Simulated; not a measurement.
# How long does CCSD(T) take for Na4O2?

Na4O2 has 6 atoms, and is taken here with a charge of +1 and with spin multiplicity 2. A run at the CCSD(T)/def2-SVP level (88 basis functions) finished in 64 s, on 2 threads of an Arm Neoverse V1, building on an earlier run. Every run below took under five minutes.

Neighbour distances: Na–Na 2.62 to 3.92 Å, Na–O 2.00 to 2.14 Å. Single points, computed with an electronic-structure code. Settings: unrestricted; no search from other starts; started from an earlier run. Each one ran with 2 threads of an Arm Neoverse V1.

| Method | Basis | Energy (hartree) | Correlation energy (hartree) | Wall time | Notes |
| --- | --- | --- | --- | --- | --- |
| PBE-D4 | def2-TZVP (190 functions) | −798.96791 | – | 8.5 s |  |
| r²SCAN-D4 | def2-TZVP (190 functions) | −799.39125 | – | 44 s |  |
| PBE0-D4 | def2-TZVP (190 functions) | −798.99917 | – | 29 s |  |
| CCSD(T) | def2-SVP (88 functions) | −797.09395 | −0.40399 | 64 s | 6 frozen orbitals |

No ratio to PBE-D4/def2-TZVP is drawn for r²SCAN-D4/def2-TZVP, PBE0-D4/def2-TZVP or CCSD(T)/def2-SVP, because of different settings or a start from an earlier run.

The CCSD(T)/def2-SVP run was launched with `dft run in.yaml --threads 2 --pin off --events-out ev --progress --plain --max-ram 4352MiB`.

Each time is the wall time of a single run on a host shared with other jobs, which makes it rough. The times of the program are those of a development build of December 2026. Results belong to these settings; their convergence is not shown here.
